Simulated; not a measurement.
# C3H9Cl3NSiTa: results and run times by method

C3H9Cl3NSiTa has 18 atoms, and is taken here as neutral and with spin multiplicity 1. A run at the MP2/def2-TZVP level (366 basis functions) needed 15 s, on 4 threads of an Intel Xeon 6975P-C (Granite Rapids), building on an earlier run.

Neighbour distances include: Ta–Cl 2.31 Å, Ta–N 1.75 Å, Si–N 1.77 Å, Si–C 1.87 Å. Single points, computed with an electronic-structure code. Settings: def2-TZVP (366 functions); no search from other starts; core potential; started from an earlier run. Each run used 4 threads of an Intel Xeon 6975P-C (Granite Rapids).
- LDA: 2.6 s; energy −1894.75680 hartree, HOMO–LUMO gap 3.74 eV
- PBE-D4: 4.1 s; energy −1901.16367 hartree, HOMO–LUMO gap 3.83 eV
- r²SCAN-D4: 7.5 s; energy −1901.88159 hartree, HOMO–LUMO gap 4.20 eV
- PBE0-D4: 12 s; energy −1901.27458 hartree, HOMO–LUMO gap 5.86 eV
- MP2 (24 frozen orbitals): 15 s; energy −1899.31613 hartree, correlation energy −1.75875 hartree

No ratio to PBE-D4 is drawn for r²SCAN-D4, PBE0-D4 or MP2, because of a start from an earlier run.

The MP2 run was launched with `dft run in.yaml --threads 4 --pin off --events-out ev --progress --plain --max-ram 6963MiB`.

Times are wall-clock times, each measured once on a host shared with other jobs, which makes it rough. The program was a development build of December 2026, and later builds may differ in speed. The results hold for the settings shown, and need not be converged.
